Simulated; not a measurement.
# Timings for Ga64As64H: PBE and r²SCAN

The system is a supercell of composition Ga64As64H. A run at the r²SCAN level (129 atoms, 2×2×2 shifted k mesh) took 68 s, on one NVIDIA H100 GPU and 4 threads of an AMD EPYC 7R13 (Zen 3).

Cell: 129 atoms, edges of 16.023 Å, angles of 60°, 22.55 Å³ per atom. Single points with forces, run with an electronic-structure code. Settings: spin-polarised; total moment held. Hardware for each run: one NVIDIA H100 GPU and 4 threads of an AMD EPYC 7R13 (Zen 3).
- PBE (plane waves to 420 eV with PAW (an earlier set); 1×1×1 mesh; started from an earlier run): 5.8 s; gap 0.20 eV, largest force 0.282 eV/Å, net moment 1.00 μB
- r²SCAN (plane waves to 500 eV with PAW (an earlier set); 2×2×2 shifted mesh): 68 s; gap 0.57 eV, largest force 0.175 eV/Å, net moment 1.00 μB

No ratio is drawn from the two times, since the runs differ in settings.

Each time is the wall time of a single run on a shared host, where other jobs can slow it. Other jobs may have used the GPU too. The program was a development build of December 2026, and later builds may differ in speed. With spin, its times can include a search for a lower state. Gaps lie between the cell's highest filled and lowest empty level on the k mesh. The results hold for the settings shown, and need not be converged.
